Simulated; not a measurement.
# The cost of calculations on Zr3N2O3

The system is a crystal of composition Zr3N2O3. A run at the HSE06 level (16 atoms, 4×4×2 k mesh) needed 3.1 min, on one NVIDIA H100 GPU and 2 threads of an AMD EPYC 7R13 (Zen 3). Every run below took under five minutes.

Cell: 16 atoms, space group Cmc2_1, edges of 5.725, 5.725 and 10.794 Å, angles of 90°, 90° and 139.5°, 14.37 Å³ per atom. Single points with forces, stress and bands on a path, run with an electronic-structure code. Settings: no spin polarisation. Each one ran with one NVIDIA H100 GPU and 2 threads of an AMD EPYC 7R13 (Zen 3).

| Method | Basis | k mesh | Gap (eV) | Pressure (GPa) | Largest force (eV/Å) | Wall time | Notes |
| --- | --- | --- | --- | --- | --- | --- | --- |
| PBE | PAW, 420 eV | 8×8×4 | 2.83 | 2.3 | 0.088 | 48 s |  |
| r²SCAN | PAW, 500 eV | 8×8×4 | 3.25 | 0.0 | 0.004 | 24 s |  |
| HSE06 | PAW, 420 eV | 4×4×2 | 4.14 | −2.1 | 0.175 | 3.1 min |  |
| PBE0 | PAW, 420 eV | 4×4×2 | 4.88 | −2.0 | 0.172 | 2.6 min | also fields on a grid |

No ratio to PBE is drawn for r²SCAN, HSE06 or PBE0, since the runs differ in settings.

Starting cell: 16 atoms, space group Cmc2_1, edges of 5.745, 5.745 and 10.846 Å, angles of 90°, 90° and 139.4°, 14.55 Å³ per atom. Relaxation of cell and atoms, computed with an electronic-structure code. Further output: fields on a grid. Settings: plane waves to 500 eV with PAW; a 6×6×2 k mesh; no spin polarisation. r²SCAN took 22 s on one NVIDIA H100 GPU and 2 threads of an AMD EPYC 7R13 (Zen 3). Result: relaxed volume 14.37 Å³/atom, gap 3.26 eV.

Each time is the wall time of a single run on a host shared with other jobs, which makes it rough. Other jobs may have used the GPU too. The times of the program are those of a development build of December 2026. Gaps are read on the k mesh, which can miss the band edges. Results belong to these settings; their convergence is not shown here.
